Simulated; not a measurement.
# Timings for Sn2TeS: PBE and r²SCAN

The system is a crystal of composition Sn2TeS. A run at the r²SCAN level (4 atoms, 8×8×8 k mesh) took 16 s, on 2 threads of an Arm Neoverse V2. Every run below took under a minute.

Cell: 4 atoms, space group R-3m, edges of 7.409 Å, angles of 33.8°, 28.11 Å³ per atom. Single points with forces, stress and bands on a path, run with an electronic-structure code. Settings: an 8×8×8 k mesh; no spin polarisation. Each one ran with 2 threads of an Arm Neoverse V2.
- PBE (plane waves to 420 eV with PAW): 5.8 s; gap 0.18 eV, pressure 1.0 GPa, largest force 0.016 eV/Å
- r²SCAN (plane waves to 500 eV with PAW): 16 s; no gap, pressure 0.1 GPa, largest force 0.019 eV/Å

No cost ratio is given, since the runs differ in settings.

The r²SCAN run was launched with `dft run input.yaml --threads 2 --pin off --max-ram 2764MiB --backend cpu --events-out ev --progress --plain --runs-dir out`.

Times are wall-clock times, each measured once on a shared host, where other jobs can slow it. The times of the program are those of a development build of December 2026. Gaps are read on the k mesh, which can miss the band edges. The results hold for the settings shown, and need not be converged.
